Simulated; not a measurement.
# How long does r²SCAN take for C3H10NO?

C3H10NO (SMILES CC(C)[NH2+]O) has 15 atoms, and is taken here with a charge of +1 and with spin multiplicity 1. A run at the r²SCAN-D4/def2-SVP level (120 basis functions) finished in 9.0 s, on 2 threads of an AMD EPYC (Zen 3).

Neighbour distances include: N–O 1.39 Å, C–N 1.51 Å, C–C 1.52 Å, O–H 0.97 Å. Single points, computed with an electronic-structure code. Each one ran with 2 threads of an AMD EPYC (Zen 3).
- r²SCAN-D4 (def2-SVP, 120 functions; no search from other starts): 9.0 s; energy −249.67555 hartree
- HF (STO-3G, 35 functions): 0.98 s; energy −245.41847 hartree

No ratio is drawn from the two times, since the runs differ in settings.

The r²SCAN-D4/def2-SVP run was launched with `dft run input.yaml --threads 2 --pin off --max-ram 4350MiB --events-out events.jsonl --progress --plain --runs-dir runs`.

Times are wall-clock times, each measured once on a host shared with other jobs, which makes it rough. The program was a development build of December 2026, and later builds may differ in speed. Unless noted, its times include a search for a lower state from other starts. The results hold for the settings shown, and need not be converged.
